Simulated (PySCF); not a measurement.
# C6H6F2O2: results and run times by method

C6H6F2O2 (SMILES CC(F)(F)Oc1ccco1) has 16 atoms, and is taken here as neutral and with spin multiplicity 1. An NMR calculation at the PBE0/pcSseg-1 level (200 basis functions) needed 23 s in PySCF, on 1 thread of an AMD EPYC 9B45 (Zen 5).

Neighbour distances: C–F 1.37 Å, C–O 1.34 to 1.38 Å, C–C 1.36 to 1.51 Å, C–H 1.07 to 1.09 Å. NMR calculations with field gradients, run with PySCF 2.14.0 (with in-house routines). Settings: density fitting.

| Method | Basis | Mean C shielding (ppm) | Mean H shielding (ppm) | HOMO–LUMO gap (eV) | Wall time | Hardware | Notes |
| --- | --- | --- | --- | --- | --- | --- | --- |
| B97-2 | pcseg-1 (170 functions) | 85.8 | 27.44 | 6.53 | 21 s | 1 thread, Arm Neoverse V2 | continuum solvent, methanol |
| PBE0 | pcSseg-1 (200 functions) | 75.5 | 27.44 | 6.83 | 23 s | 1 thread, AMD EPYC 9B45 (Zen 5) | also fields on a grid |

No ratio is drawn from the two times, since the runs differ in hardware and settings.

Each time is the wall time of a single run on a host shared with other jobs, which makes it rough. The results hold for the settings shown, and need not be converged.
